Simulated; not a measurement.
# Timings for SiNHOF: r²SCAN, CCSD(T) and more

SiNHOF (SMILES O=[NH+][Si]F) has 5 atoms, and is taken here with a charge of +1 and with spin multiplicity 3, which need not be its ground state. A run at the CCSD(T)/def2-TZVPP level (149 basis functions) needed 7.0 min, on 1 thread of an AMD EPYC (Zen 3). Every run below took under ten minutes.

Neighbour distances: Si–F 1.58 Å, Si–N 1.82 Å, N–O 1.22 Å, N–H 1.05 Å. Single points, run with an electronic-structure code. Settings: unrestricted. Hardware for each run: 1 thread of an AMD EPYC (Zen 3).
- r²SCAN-D4 (def2-SVP, 65 functions; no search from other starts): 7.8 s; energy −519.12486 hartree
- HF (STO-3G, 25 functions): 2.1 s; energy −511.55961 hartree

No cost ratio is given, since the runs differ in settings. A busy host probably lengthened the run of HF/STO-3G.

Another geometry was used too. Neighbour distances: Si–F 1.61 Å, Si–N 2.01 Å, N–O 1.24 Å, N–H 1.06 Å. Single point, computed with an electronic-structure code. Settings: def2-TZVPP (149 functions); unrestricted. CCSD(T) (8 frozen orbitals) took 7.0 min on 1 thread of an AMD EPYC (Zen 3). Result: energy −518.80969 hartree, correlation energy −0.77263 hartree.

The CCSD(T)/def2-TZVPP run was launched with `dft run input.yaml --threads 1 --pin off --max-ram 2610MiB --events-out events.jsonl --progress --plain --runs-dir runs`.

Times are wall-clock times, each measured once on a shared host, where other jobs can slow it. The times of the program are those of a development build of December 2026. Unless noted, its times include a search for a lower state from other starts. The results hold for the settings shown, and need not be converged.
